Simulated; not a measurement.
What HF and r²SCAN cost for C2H10NSbSi

C2H10NSbSi (SMILES CC[N]([SiH3])[SbH2]) has 15 atoms, and is taken here as neutral and with spin multiplicity 1. A run at the r²SCAN-D4/def2-SVP level (136 basis functions) needed 3.3 s, on 2 threads of an Arm Neoverse V2. Every run below took under ten seconds.

Neighbour distances include: Sb–N 2.02 Å, Si–N 1.72 Å, C–N 1.44 Å, C–C 1.52 Å. Single points, computed with an electronic-structure code. Hardware for each run: 2 threads of an Arm Neoverse V2.

Method     Basis                     Energy (hartree)  HOMO–LUMO gap (eV)  Wall time  Notes
r²SCAN-D4  def2-SVP (136 functions)  −666.49476        4.45                3.3 s      no search from other starts; core potential
HF         STO-3G (61 functions)     −6671.34868       –                   0.52 s

No ratio is drawn from the two times, since the runs differ in settings.

The r²SCAN-D4/def2-SVP run was launched with:
    dft run input.yaml --threads 2 --pin off --max-ram 6090MiB --events-out events.jsonl --progress --plain --runs-dir runs

Each time is the wall time of a single run on a host shared with other jobs, which makes it rough. The times of the program are those of a development build of December 2026. Unless noted, its times include a search for a lower state from other starts. The results hold for the settings shown, and need not be converged.
